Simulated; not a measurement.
# What PBE and PBE0 cost for Ca4Al6O13

The system is a periodic cell of composition Ca4Al6O13. A run at the PBE0 level (23 atoms, 4×4×4 k mesh) needed 3.4 min, on 6 threads of an Intel Xeon Platinum 8175M (Skylake). Every run below took under five minutes.

Starting cell: 23 atoms, space group I-43m, edges of 7.673 Å, angles of 109.5°, 15.12 Å³ per atom. Relaxations of the atoms, computed with an electronic-structure code. Further output: populations and field gradients. Settings: a 4×4×4 k mesh; no spin polarisation.

| Method | Basis | Gap (eV) | Wall time | Hardware | Notes |
| --- | --- | --- | --- | --- | --- |
| PBE | PAW, 420 eV | 3.18 | 65 s | 1 thread, Intel Xeon 6975P-C (Granite Rapids) | also fields on a grid |
| r²SCAN | PAW, 500 eV | 3.67 | 2.6 min | 4 threads, Arm Neoverse N1 |  |

No cost ratio is given, since the runs differ in hardware and settings.

Another cell: 23 atoms, space group I-43m, edges of 7.331 Å, angles of 109.5°, 13.19 Å³ per atom. Single point with forces, stress, DOS, Bader charges, populations and fields on a grid, computed with an electronic-structure code. Settings: plane waves to 420 eV with PAW (an earlier set); a 4×4×4 k mesh; no spin polarisation. PBE0 took 3.4 min on 6 threads of an Intel Xeon Platinum 8175M (Skylake). Result: gap 6.23 eV, pressure 0.1 GPa, largest force 0.087 eV/Å.

The PBE0 run was launched with `dft run input.yaml --threads 6 --pin off --max-ram 14336MiB --backend cpu --events-out ev --progress --plain --runs-dir out`.

Each time is the wall time of a single run on a shared host, where other jobs can slow it. The program was a development build of December 2026, and later builds may differ in speed. Gaps are read on the k mesh, which can miss the band edges. The results hold for the settings shown, and need not be converged.
